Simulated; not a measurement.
# What PBE and PBE0 cost for C3H9EuS3

C3H9EuS3 has 16 atoms, and is taken here with a charge of −1 and with spin multiplicity 6, which need not be its ground state. A run at the PBE0-D4/def2-TZVP level (351 basis functions) finished in 4.6 min, on 4 threads of an Arm Neoverse V2. Every run below took under five minutes.

Neighbour distances include: Eu–S 2.69 to 2.72 Å, Eu–C 3.08 to 3.11 Å, C–S 1.82 Å, Eu–H 2.63 to 2.64 Å. Single points, computed with an electronic-structure code. Settings: def2-TZVP (351 functions); unrestricted; no search from other starts; core potential. Each run used 4 threads of an Arm Neoverse V2.

| Method | Energy (hartree) | Wall time | Notes |
| --- | --- | --- | --- |
| PBE-D4 | −2024.29497 | 24 s | started from an earlier run |
| B97M-V | −2024.22435 | 3.9 min | started from an earlier run |
| PBE0-D4 | −2024.31034 | 4.6 min |  |

No ratio to PBE-D4 is drawn for B97M-V or PBE0-D4, because of different settings or a start from an earlier run. The highest filled level lies above zero in at least one run, where the extra charge is then held only by the finite basis. ⟨S²⟩ of the unrestricted determinant reaches 10.21, against 8.75 for a pure spin state.

The PBE0-D4 run was launched with `dft run in.yaml --threads 4 --pin off --events-out ev --progress --plain --max-ram 6963MiB`.

Each time is the wall time of a single run on a shared host, where other jobs can slow it. The program was a development build of December 2026, and later builds may differ in speed. The results hold for the settings shown, and need not be converged.
